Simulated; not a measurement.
# Timings for SiPH: PBE, CCSD(T) and more

SiPH has 3 atoms, and is taken here as neutral and with spin multiplicity 3, which need not be its ground state. A run at the CCSD(T)/def2-QZVPP level (170 basis functions) needed 3.8 min, on 4 threads of an Arm Neoverse N1. Every run below took under five minutes.

Neighbour distances: Si–P 2.04 Å, P–H 1.49 Å. Single points, run with an electronic-structure code.

| Method | Basis | Energy (hartree) | Correlation energy (hartree) | Wall time | Hardware | Notes |
| --- | --- | --- | --- | --- | --- | --- |
| PBE | 6-31G (28 functions) | −630.90955 | – | 2.9 s | 1 thread, AMD EPYC 7R13 (Zen 3) | unrestricted |
| B97M-V | 6-31G (28 functions) | −631.04947 | – | 12 s | 1 thread, AMD EPYC 7R13 (Zen 3) | unrestricted |
| r²SCAN | 6-31G (28 functions) | −631.15704 | – | 6.5 s | 1 thread, AMD EPYC 7R13 (Zen 3) | unrestricted |
| HF | 6-31G (28 functions) | −630.01443 | – | 0.97 s | 1 thread, AMD EPYC 7R13 (Zen 3) | unrestricted |
| B3LYP | 6-31G (28 functions) | −631.24238 | – | 4.1 s | 1 thread, AMD EPYC 7R13 (Zen 3) | unrestricted |
| PBE0 | 6-31G (28 functions) | −630.95536 | – | 1.2 s | 1 thread, AMD EPYC 7R13 (Zen 3) | unrestricted |
| ωB97M-V | 6-31G (28 functions) | −631.15545 | – | 5.5 s | 1 thread, AMD EPYC 7R13 (Zen 3) | unrestricted |
| B2PLYP | 6-31G (28 functions) | −630.91065 | – | 1.6 s | 1 thread, AMD EPYC 7R13 (Zen 3) | 10 frozen orbitals; unrestricted |
| RPA@PBE | 6-31G (28 functions) | −630.18045 | −0.19271 | 5.0 s | 1 thread, AMD EPYC 7R13 (Zen 3) | 10 frozen orbitals; unrestricted |
| CCSD(T) | 6-31G (28 functions) | −630.12838 | −0.11911 | 3.8 s | 1 thread, AMD EPYC 7R13 (Zen 3) | 10 frozen orbitals; unrestricted |
| CCSD(T) | def2-QZVPP (170 functions) | −630.43934 | −0.29173 | 3.8 min | 4 threads, Arm Neoverse N1 | 10 frozen orbitals; unrestricted |
| CCSDT(Q) | 6-31G (28 functions) | −630.13035 | −0.12108 | 9.5 s | 1 thread, AMD EPYC 7R13 (Zen 3) | 10 frozen orbitals; unrestricted |
| CCSDTQ | cc-pVDZ (41 functions) | −630.34175 | −0.22847 | 1.9 min | 1 × NVIDIA H100 + 2 threads, AMD EPYC 7R13 (Zen 3) | 10 frozen orbitals; unrestricted |
| full CI | 6-31G (28 functions) | −630.13043 | – | 25 s | 1 × NVIDIA H100 + 2 threads, AMD EPYC 7R13 (Zen 3) | 10 frozen orbitals; restricted open-shell |

No ratio to PBE/6-31G is drawn for the higher levels, because of different hardware or settings or searches for a lower state. Some correlated runs don't start from the lowest Hartree–Fock determinant. ⟨S²⟩ of the unrestricted determinant reaches 2.43, against 2.00 for a pure spin state. CCSDT(Q)/6-31G lies 1.97 millihartree below CCSD(T)/6-31G. The T1 diagnostic reaches 0.082, so coupled cluster is less dependable here than usual. A busy host probably lengthened the run of full CI/6-31G.

The CCSD(T)/def2-QZVPP run was launched with `dft run in.yaml --threads 4 --pin off --events-out ev --progress --plain --max-ram 9574MiB`.

Times are wall-clock times, each measured once on a shared host, where other jobs can slow it. Other jobs may have used the GPU too. The program was a development build of December 2026, and later builds may differ in speed. Unless noted, its times include a search for a lower state from other starts. Results belong to these settings; their convergence is not shown here.
